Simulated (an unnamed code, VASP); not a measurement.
# V3Ge: results and run times by method

The system is a crystal of composition V3Ge. A relaxation of cell and atoms at the r²SCAN level (4 atoms, 9×9×9 k mesh) finished in 25 min in VASP, with 1 MPI rank on a virtual AMD Turin.

Starting cell: 4 atoms, space group Pm-3m, edges of 3.847 Å, angles of 90°, 14.24 Å³ per atom. Relaxation of cell and atoms, run with VASP 6.6.1. Settings: plane waves to 550 eV with PAW (Ge_d, V_sv); a 9×9×9 k mesh; no spin polarisation. r²SCAN took 25 min with 1 MPI rank on a virtual AMD Turin. Result: relaxed volume 13.45 Å³/atom, no gap.

The time of r²SCAN includes a first relaxation with PBE, which took 5.4 min. A busy host probably lengthened the run of r²SCAN.

Starting cell: 4 atoms, space group Pm-3m, edges of 3.942 Å, angles of 90°, 15.31 Å³ per atom. Relaxation of cell and atoms, computed with the unnamed code. Settings: plane waves to 420 eV with PAW; a 4×4×4 k mesh; no spin polarisation; PBE. Result: relaxed volume 24.23 Å³/atom, no gap.

Each step of the r²SCAN run was launched with `mpirun -np 1 vasp_std > vasp.out`.

Each time is the wall time of a single run on a host shared with other jobs, which makes it rough. The unnamed code was a development build of December 2026. Results belong to these settings; their convergence is not shown here.
